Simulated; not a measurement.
# K4H5 at 3 levels of theory: results, times and hardware

K4H5 has 9 atoms, and is taken here with a charge of −1 and with spin multiplicity 3, which need not be its ground state. A run at the PBE0-D4/def2-TZVPD level (189 basis functions) took 39 s, on 4 threads of an Arm Neoverse V2. Every run below took under a minute.

Neighbour distances: K–K 3.76 to 3.78 Å, K–H 2.59 to 2.66 Å. Single points, run with an electronic-structure code. Settings: def2-TZVPD (189 functions); unrestricted; no search from other starts. Each run used 4 threads of an Arm Neoverse V2.

| Method | Energy (hartree) | Wall time | Notes |
| --- | --- | --- | --- |
| PBE-D4 | −2401.70113 | 24 s | started from an earlier run |
| r²SCAN-D4 | −2402.42393 | 57 s | started from an earlier run |
| PBE0-D4 | −2401.87381 | 39 s |  |

No ratio to PBE-D4 is drawn for r²SCAN-D4 or PBE0-D4, because of different settings or a start from an earlier run. The highest filled level lies above zero in at least one run, where the extra charge is then held only by the finite basis.

The PBE0-D4 run was launched with `dft run in.yaml --threads 4 --pin off --events-out ev --progress --plain --max-ram 3916MiB`.

Each time is the wall time of a single run on a host shared with other jobs, which makes it rough. The program was a development build of December 2026, and later builds may differ in speed. The results hold for the settings shown, and need not be converged.
